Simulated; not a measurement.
# C4H8GeOS: results and run times by method

C4H8GeOS (SMILES C[CH]1C(=O)[CH2][GeH]1[SH]) has 15 atoms, and is taken here as neutral and with spin multiplicity 1. A run at the r²SCAN-D4/def2-SVP level (160 basis functions) needed 2.6 s, on 4 threads of an Arm Neoverse V1. Every run below took under ten seconds.

Neighbour distances include: Ge–S 2.22 Å, Ge–C 2.01 to 2.02 Å, C–O 1.20 Å, C–C 1.52 Å. Single points, run with an electronic-structure code. Each run used 4 threads of an Arm Neoverse V1.

| Method | Basis | Energy (hartree) | Wall time | Notes |
| --- | --- | --- | --- | --- |
| r²SCAN-D4 | def2-SVP (160 functions) | −2706.94688 | 2.6 s | no search from other starts |
| HF | STO-3G (60 functions) | −2673.07507 | 0.32 s |  |

No ratio is drawn from the two times, since the runs differ in settings.

The r²SCAN-D4/def2-SVP run was launched with `dft run input.yaml --threads 4 --pin off --max-ram 7830MiB --events-out events.jsonl --progress --plain --runs-dir runs`.

Each time is the wall time of a single run on a shared host, where other jobs can slow it. The times of the program are those of a development build of December 2026. Unless noted, its times include a search for a lower state from other starts. The results hold for the settings shown, and need not be converged.
